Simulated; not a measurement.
How long does r²SCAN take for H3OCl?

The system is a crystal of composition H3OCl. A relaxation of cell and atoms at the r²SCAN+rVV10 level (10 atoms, 8×8×6 k mesh) took 63 s, on 4 threads of an Arm Neoverse V1. Every run below took under five minutes.

Starting cell: 10 atoms, space group Cmcm, edges of 7.056, 7.056 and 4.826 Å, angles of 90°, 90° and 155.8°, 9.83 Å³ per atom. Relaxation of cell and atoms, run with an electronic-structure code. Settings: plane waves to 500 eV with PAW; an 8×8×6 k mesh; no spin polarisation. r²SCAN+rVV10 took 63 s on 4 threads of an Arm Neoverse V1. Result: relaxed volume 8.97 Å³/atom, gap 3.04 eV.

Starting cell: 10 atoms, space group Cmcm, edges of 5.493, 5.493 and 8.009 Å, angles of 90°, 90° and 145.2°, 13.80 Å³ per atom. Relaxation of cell and atoms, computed with an electronic-structure code. Further output: fields on a grid. Settings: plane waves to 420 eV with PAW; a 6×6×4 k mesh; no spin polarisation. PBEsol took 65 s on 4 threads of an Arm Neoverse V1. Result: relaxed volume 9.83 Å³/atom, gap 2.95 eV.

The r²SCAN+rVV10 run was launched with:
    dft run input.yaml --threads 4 --pin off --max-ram 4608MiB --backend cpu --events-out ev --progress --plain --runs-dir out

Each time is the wall time of a single run on a shared host, where other jobs can slow it. The times of the program are those of a development build of December 2026. Gaps are read on the k mesh, which can miss the band edges. Results belong to these settings; their convergence is not shown here.
